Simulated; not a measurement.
# The cost of calculations on LiSiNH2Te

LiSiNH2Te has 6 atoms, and is taken here as neutral and with spin multiplicity 1. A run at the CCSD(T)/def2-TZVP level (144 basis functions) finished in 46 s, on 1 thread of an Arm Neoverse V2. Every run below took under a minute.

Neighbour distances include: Si–Te 2.41 Å, Li–Te 2.80 Å, Si–N 1.67 Å, Li–Si 2.60 Å. Single points, run with an electronic-structure code. Settings: core potential. Each run used 1 thread of an Arm Neoverse V2.

| Method | Basis | Energy (hartree) | Correlation energy (hartree) | HOMO–LUMO gap (eV) | Dipole (D) | Wall time | Notes |
| --- | --- | --- | --- | --- | --- | --- | --- |
| PBE0 | def2-TZVPD (174 functions) | −620.92835 | – | 4.57 | 3.74 | 7.8 s | also forces |
| CCSD(T) | def2-TZVP (144 functions) | −619.96229 | −0.83902 | – | – | 46 s | 10 frozen orbitals |

No cost ratio is given, since the runs differ in settings.

Another geometry was used too. Neighbour distances include: Si–Te 2.39 Å, Li–Te 2.70 Å, Si–N 1.65 Å, Li–Si 2.65 Å. Single point, run with an electronic-structure code. Settings: def2-SVP (77 functions); no search from other starts; core potential. r²SCAN-D4 took 2.4 s on 1 thread of an Arm Neoverse V2. Result: energy −620.98267 hartree.

The CCSD(T)/def2-TZVP run was launched with `dft run input.yaml --threads 1 --pin off --max-ram 2610MiB --events-out events.jsonl --progress --plain --runs-dir runs`.

Times are wall-clock times, each measured once on a shared host, where other jobs can slow it. The times of the program are those of a development build of December 2026. Unless noted, its times include a search for a lower state from other starts. Results belong to these settings; their convergence is not shown here.
